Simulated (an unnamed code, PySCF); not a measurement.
What r²SCAN and CCSD(T) cost for C5H3ClOS

C5H3ClOS (SMILES O=Cc1ccc(Cl)s1) has 11 atoms, and is taken here as neutral and with spin multiplicity 1. A run at the CCSD(T)/def2-SVP level (135 basis functions) finished in 96 s in the unnamed code, on 2 threads of an Intel Xeon at 2.5 GHz (Skylake/Cascade Lake).

Neighbour distances include: C–Cl 1.71 Å, C–S 1.73 to 1.74 Å, C–O 1.21 Å, C–C 1.38 to 1.46 Å. Single points, run with the unnamed code. Hardware for each run: 2 threads of an Intel Xeon at 2.5 GHz (Skylake/Cascade Lake).

Method   Basis                       Energy (hartree)  Correlation energy (hartree)  Wall time  Notes
MP2      def2-TZVPP (312 functions)  −1124.44492       −1.37410                      38 s       16 frozen orbitals
CCSD(T)  def2-SVP (135 functions)    −1123.64656       −1.18039                      96 s       16 frozen orbitals

No cost ratio is given, since the runs differ in settings.

Another geometry was used too. Neighbour distances include: C–Cl 1.70 Å, C–S 1.72 to 1.74 Å, C–O 1.21 Å, C–C 1.37 to 1.44 Å. NMR calculation, run with PySCF 2.14.0 (with in-house routines). Settings: pcSseg-1 (165 functions); density fitting; continuum solvent, acetonitrile; PBE0. Result: mean C shielding 30.6 ppm, mean H shielding 23.21 ppm, HOMO–LUMO gap 5.05 eV.

Neighbour distances include: C–Cl 1.70 Å, C–S 1.72 to 1.74 Å, C–O 1.21 Å, C–C 1.37 to 1.44 Å. Single point, computed with the unnamed code. Settings: def2-SVP (135 functions); no search from other starts. r²SCAN-D4 took 6.0 s on 2 threads of an Intel Xeon at 2.5 GHz (Skylake/Cascade Lake). Result: energy −1125.26618 hartree, HOMO–LUMO gap 3.39 eV.

The CCSD(T)/def2-SVP run was launched with:
    dft run input.yaml --threads 2 --pin off --max-ram 5220MiB --events-out events.jsonl --progress --plain --runs-dir runs

Times are wall-clock times, each measured once on a shared host, where other jobs can slow it. The times of the unnamed code are those of a development build of December 2026. Unless noted, its times include a search for a lower state from other starts. Results belong to these settings; their convergence is not shown here.
